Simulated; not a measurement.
# Timings for LiPNH: HF and r²SCAN

LiPNH has 4 atoms, and is taken here as neutral and with spin multiplicity 1. A run at the r²SCAN-D4/def2-SVP level (46 basis functions) finished in 0.74 s, on 1 thread of an Intel Xeon Platinum 8488C (Sapphire Rapids). Every run below took under ten seconds.

Neighbour distances: P–N 1.53 Å, Li–P 2.89 Å, Li–N 1.72 Å, P–H 1.49 Å. Single points, run with an electronic-structure code. Each run used 1 thread of an Intel Xeon Platinum 8488C (Sapphire Rapids).

| Method | Basis | Energy (hartree) | Wall time | Notes |
| --- | --- | --- | --- | --- |
| r²SCAN-D4 | def2-SVP (46 functions) | −403.97394 | 0.74 s | no search from other starts |
| HF | STO-3G (20 functions) | −398.49302 | 0.12 s |  |

No ratio is drawn from the two times, since the runs differ in settings.

The r²SCAN-D4/def2-SVP run was launched with `dft run input.yaml --threads 1 --pin off --max-ram 2610MiB --events-out events.jsonl --progress --plain --runs-dir runs`.

Each time is the wall time of a single run on a host shared with other jobs, which makes it rough. The times of the program are those of a development build of December 2026. Unless noted, its times include a search for a lower state from other starts. The results hold for the settings shown, and need not be converged.
